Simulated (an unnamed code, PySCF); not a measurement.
The cost of calculations on C5H12NO

C5H12NO (SMILES COC1CCC[NH2+]1) has 19 atoms, and is taken here with a charge of +1 and with spin multiplicity 1. A run at the CCSD(T)/def2-SVP level (158 basis functions) finished in 48 s in the unnamed code, on 4 threads of an Arm Neoverse V2.

Neighbour distances include: C–O 1.38 to 1.43 Å, C–N 1.52 to 1.54 Å, C–C 1.53 Å, N–H 1.03 Å. Single points, run with the unnamed code. Each run used 4 threads of an Arm Neoverse V2.

Method   Basis                       Energy (hartree)  Correlation energy (hartree)  Wall time  Notes
MP2      def2-TZVPP (385 functions)  −326.83511        −1.29296                      9.9 s      7 frozen orbitals
CCSD(T)  def2-SVP (158 functions)    −326.33498        −1.15945                      48 s       7 frozen orbitals

No cost ratio is given, since the runs differ in settings.

Another geometry was used too. Neighbour distances include: C–O 1.36 to 1.42 Å, C–N 1.48 to 1.56 Å, C–C 1.52 to 1.54 Å, N–H 1.02 to 1.03 Å. TDDFT calculation with polarisability, run with PySCF 2.14.0 (with in-house routines). Settings: def2-SVPD (239 functions); density fitting; PBE0 (6 singlets and 2 triplets). Result: lowest singlet excitation 7.37 eV, HOMO–LUMO gap 8.54 eV.

Another geometry was used too. Neighbour distances include: C–O 1.39 to 1.42 Å, C–N 1.49 to 1.52 Å, C–C 1.52 to 1.54 Å, N–H 1.02 to 1.03 Å. Single point, run with the unnamed code. Settings: def2-SVP (158 functions); no search from other starts. r²SCAN-D4 took 2.1 s on 4 threads of an Arm Neoverse V2. Result: energy −327.04961 hartree.

The CCSD(T)/def2-SVP run was launched with:
    dft run input.yaml --threads 4 --pin off --max-ram 7830MiB --events-out events.jsonl --progress --plain --runs-dir runs

Times are wall-clock times, each measured once on a host shared with other jobs, which makes it rough. The times of the unnamed code are those of a development build of December 2026. Unless noted, its times include a search for a lower state from other starts. The results hold for the settings shown, and need not be converged.
